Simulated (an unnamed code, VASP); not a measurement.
# Timings for Ni3P: PBE and r²SCAN

The system is a crystal of composition Ni3P. A run at the r²SCAN level (4 atoms, 6×6×6 k mesh) finished in 18 s in the unnamed code, on 1 thread of an Arm Neoverse V2.

Cell: 4 atoms, space group Pm-3m, edges of 3.516 Å, angles of 90°, 10.86 Å³ per atom. Single points with forces, stress and populations, run with the unnamed code. Settings: a 6×6×6 k mesh; spin-polarised.

| Method | Basis | Gap (eV) | Pressure (GPa) | Net moment (μB) | Wall time | Hardware |
| --- | --- | --- | --- | --- | --- | --- |
| PBE | PAW, 420 eV | none | −2.9 | 0.00 | 11 s | 1 thread, Arm Neoverse N1 |
| r²SCAN | PAW, 500 eV | none | −7.8 | 1.41 | 18 s | 1 thread, Arm Neoverse V2 |

No cost ratio is given, since the runs differ in hardware and settings.

The starting cell is the same as above. Relaxation of cell and atoms, run with VASP 6.6.1. Further output: populations. Settings: plane waves to 660 eV with PAW (Ni, P); a 6×6×6 k mesh; spin-polarised; r²SCAN. Result: relaxed volume 10.35 Å³/atom, no gap.

The r²SCAN (unnamed code) run was launched with `dft run input.yaml --threads 1 --pin off --max-ram 2560MiB --backend cpu --events-out ev --progress --plain --runs-dir out`.

Each time is the wall time of a single run on a shared host, where other jobs can slow it. The times of the unnamed code are those of a development build of December 2026. Some runs may not have reached the lowest state. The results hold for the settings shown, and need not be converged.
